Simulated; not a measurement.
# The cost of calculations on C7H14O2

C7H14O2 (SMILES CCCCC(=O)OCC) has 23 atoms, and is taken here as neutral and with spin multiplicity 1. A run at the CCSD(T)/def2-SVP level (196 basis functions) needed 22 s, on one NVIDIA H100 GPU and 5 threads of an AMD EPYC 7R13 (Zen 3).

Neighbour distances: C–O 1.20 to 1.43 Å, C–C 1.50 to 1.52 Å, C–H 1.09 to 1.10 Å. Single points, run with an electronic-structure code. Hardware for each run: one NVIDIA H100 GPU and 5 threads of an AMD EPYC 7R13 (Zen 3).

| Method | Basis | Energy (hartree) | Correlation energy (hartree) | HOMO–LUMO gap (eV) | Dipole (D) | Wall time | Notes |
| --- | --- | --- | --- | --- | --- | --- | --- |
| LDA | def2-TZVPP (475 functions) | −422.15112 | – | 5.45 | – | 21 s |  |
| revPBE-D4 | def2-TZVPP (475 functions) | −425.73478 | – | 5.52 | – | 23 s |  |
| B97M-V | def2-TZVPP (475 functions) | −425.78023 | – | 6.34 | – | 21 s |  |
| r²SCAN-D4 | def2-TZVPP (475 functions) | −425.57522 | – | 6.10 | 1.84 | 19 s | also forces |
| HSE06-D4 | def2-TZVPP (475 functions) | −425.30563 | – | 7.49 | – | 23 s |  |
| LC-ωPBE | def2-TZVPP (475 functions) | −425.55747 | – | 13.53 | – | 21 s |  |
| PBE0-D4 | def2-TZVPP (475 functions) | −425.33061 | – | 8.29 | – | 16 s |  |
| B2PLYP | def2-TZVPP (475 functions) | −425.45505 | – | – | – | 28 s | 9 frozen orbitals |
| CCSD(T) | def2-SVP (196 functions) | −424.15038 | −1.48187 | – | – | 22 s | 9 frozen orbitals |

No ratio to LDA/def2-TZVPP is drawn for the higher levels, because of different settings or a GPU on a shared host. A busy host probably lengthened these runs.

The CCSD(T)/def2-SVP run was launched with `dft run in.yaml --threads 5 --pin off --events-out ev --progress --plain --max-ram 66560MiB --backend cuda --devices 0, --max-vram 37GiB`.

Times are wall-clock times, each measured once on a host shared with other jobs, which makes it rough. Other jobs may have used the GPU too. The times of the program are those of a development build of December 2026. Unless noted, its times include a search for a lower state from other starts. The results hold for the settings shown, and need not be converged.
